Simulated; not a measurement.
# What r²SCAN and CCSD(T) cost for CH2ClFSi

CH2ClFSi (SMILES F[SiH+][CH]Cl) has 6 atoms, and is taken here with a charge of +1 and with spin multiplicity 2. A run at the CCSD(T)/def2-SVP level (74 basis functions) needed 5.7 s, on 1 thread of an Intel Xeon 6975P-C (Granite Rapids). Every run below took under ten seconds.

Neighbour distances include: C–Cl 1.67 Å, Si–F 1.58 Å, Si–C 1.79 Å, Si–H 1.47 Å. Single points, run with an electronic-structure code. Settings: unrestricted. Hardware for each run: 1 thread of an Intel Xeon 6975P-C (Granite Rapids).
- PBE0 (def2-TZVPD, 184 functions; also forces): 6.9 s; energy −888.20048 hartree
- MP2 (def2-TZVPP, 174 functions; 12 frozen orbitals): 3.9 s; energy −887.37976 hartree, correlation energy −0.67133 hartree
- CCSD(T) (def2-SVP, 74 functions; 12 frozen orbitals): 5.7 s; energy −886.82465 hartree, correlation energy −0.56342 hartree

No ratio to PBE0/def2-TZVPD is drawn for MP2/def2-TZVPP or CCSD(T)/def2-SVP, since the runs differ in settings.

Another geometry was used too. Neighbour distances include: C–Cl 1.67 Å, Si–F 1.57 Å, Si–C 1.83 Å, Si–H 1.44 Å. Single point, computed with an electronic-structure code. Settings: def2-SVP (74 functions); unrestricted; no search from other starts. r²SCAN-D4 took 1.5 s on 1 thread of an Intel Xeon 6975P-C (Granite Rapids). Result: energy −888.05571 hartree.

The CCSD(T)/def2-SVP run was launched with `dft run input.yaml --threads 1 --pin off --max-ram 2610MiB --events-out events.jsonl --progress --plain --runs-dir runs`.

Times are wall-clock times, each measured once on a host shared with other jobs, which makes it rough. The times of the program are those of a development build of December 2026. Unless noted, its times include a search for a lower state from other starts. Results belong to these settings; their convergence is not shown here.
